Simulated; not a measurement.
# C3H7GaOS: results and run times by method

C3H7GaOS (SMILES [CH3][GaH-]1[O][CH+][CH-][SH+]1) has 13 atoms, and is taken here as neutral and with spin multiplicity 1. A run at the CCSD(T)/def2-SVP level (141 basis functions) finished in 62 s, on 2 threads of an Intel Xeon at 2.5 GHz (Skylake/Cascade Lake).

Neighbour distances include: Ga–S 2.53 Å, Ga–O 1.91 Å, Ga–C 1.96 Å, C–S 1.77 Å. Single points, computed with an electronic-structure code. Each run used 2 threads of an Intel Xeon at 2.5 GHz (Skylake/Cascade Lake).

| Method | Basis | Energy (hartree) | Correlation energy (hartree) | Wall time | Notes |
| --- | --- | --- | --- | --- | --- |
| MP2 | def2-TZVPP (312 functions) | −2514.57395 | −1.14770 | 29 s | 18 frozen orbitals |
| CCSD(T) | def2-SVP (141 functions) | −2513.83861 | −1.02237 | 62 s | 18 frozen orbitals |

No ratio is drawn from the two times, since the runs differ in settings.

Another geometry was used too. Neighbour distances include: Ga–S 2.56 Å, Ga–O 1.87 Å, Ga–C 2.02 Å, C–S 1.78 Å. Single point, run with an electronic-structure code. Settings: def2-SVP (141 functions); no search from other starts. r²SCAN-D4 took 4.5 s on 2 threads of an Intel Xeon at 2.5 GHz (Skylake/Cascade Lake). Result: energy −2516.16414 hartree, HOMO–LUMO gap 4.91 eV.

The CCSD(T)/def2-SVP run was launched with `dft run input.yaml --threads 2 --pin off --max-ram 5220MiB --events-out events.jsonl --progress --plain --runs-dir runs`.

Each time is the wall time of a single run on a shared host, where other jobs can slow it. The times of the program are those of a development build of December 2026. Unless noted, its times include a search for a lower state from other starts. Results belong to these settings; their convergence is not shown here.
